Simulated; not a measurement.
# Timings for AlPH6O2: PBE and PBE0

AlPH6O2 has 10 atoms, and is taken here as neutral and with spin multiplicity 1. A geometry optimisation at the PBE0-D4/6-31G* level (80 basis functions) took 69 s, on 1 thread of an Arm Neoverse V1.

Neighbour distances at the start: Al–O 1.70 to 1.71 Å, P–H 1.42 to 1.43 Å, Al–H 1.57 Å, O–H 0.96 Å. No bond of normal length joins AlH3O2 and PH3, which come within 1.88 Å. Geometry optimisation, run with an electronic-structure code. Settings: 6-31G* (80 functions). PBE0-D4 took 69 s on 1 thread of an Arm Neoverse V1. Result: energy −737.46225 hartree, dipole 1.53 D.

Neighbour distances at the start: Al–O 1.73 Å, P–H 1.43 to 1.44 Å, Al–H 1.57 Å, O–H 0.97 to 0.98 Å. No bond of normal length joins AlH3O2 and PH3, which come within 1.87 Å. Geometry optimisation, run with an electronic-structure code. Settings: 6-31G* (80 functions). PBE took 1.8 min on 1 thread of an Arm Neoverse N1. Result: energy −737.39751 hartree, dipole 1.44 D.

The PBE0-D4 run was launched with `dft run input.yaml --threads 1 --pin off --max-ram 2048MiB --backend cpu --events-out ev --progress --plain --runs-dir out`.

Times are wall-clock times, each measured once on a host shared with other jobs, which makes it rough. The program was a development build of December 2026, and later builds may differ in speed. Unless noted, its times include a search for a lower state from other starts. The results hold for the settings shown, and need not be converged.
